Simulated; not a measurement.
C3H7B2F3: results and run times by method

C3H7B2F3 (SMILES BC(BC)C(F)(F)F) has 15 atoms, and is taken here as neutral and with spin multiplicity 1. A run at the CCSD(T)/def2-SVP level (147 basis functions) finished in 47 s, on 4 threads of an Arm Neoverse V1. Every run below took under a minute.

Neighbour distances include: C–F 1.35 Å, C–C 1.51 Å, B–C 1.56 to 1.58 Å, C–H 1.10 to 1.11 Å. Single points, run with an electronic-structure code. Hardware for each run: 4 threads of an Arm Neoverse V1.

Method   Basis                       Energy (hartree)  Correlation energy (hartree)  Wall time  Notes
MP2      def2-TZVPP (346 functions)  −467.00532        −1.44362                      9.9 s      8 frozen orbitals
CCSD(T)  def2-SVP (147 functions)    −466.22368        −1.21608                      47 s       8 frozen orbitals

No ratio is drawn from the two times, since the runs differ in settings.

Another geometry was used too. Neighbour distances include: C–F 1.34 to 1.35 Å, C–C 1.51 Å, B–C 1.56 to 1.59 Å, C–H 1.09 Å. Single point, run with an electronic-structure code. Settings: def2-SVP (147 functions); no search from other starts. r²SCAN-D4 took 2.1 s on 4 threads of an Arm Neoverse V1. Result: energy −467.16573 hartree.

The CCSD(T)/def2-SVP run was launched with:
    dft run input.yaml --threads 4 --pin off --max-ram 7830MiB --events-out events.jsonl --progress --plain --runs-dir runs

Times are wall-clock times, each measured once on a shared host, where other jobs can slow it. The times of the program are those of a development build of December 2026. Unless noted, its times include a search for a lower state from other starts. Results belong to these settings; their convergence is not shown here.
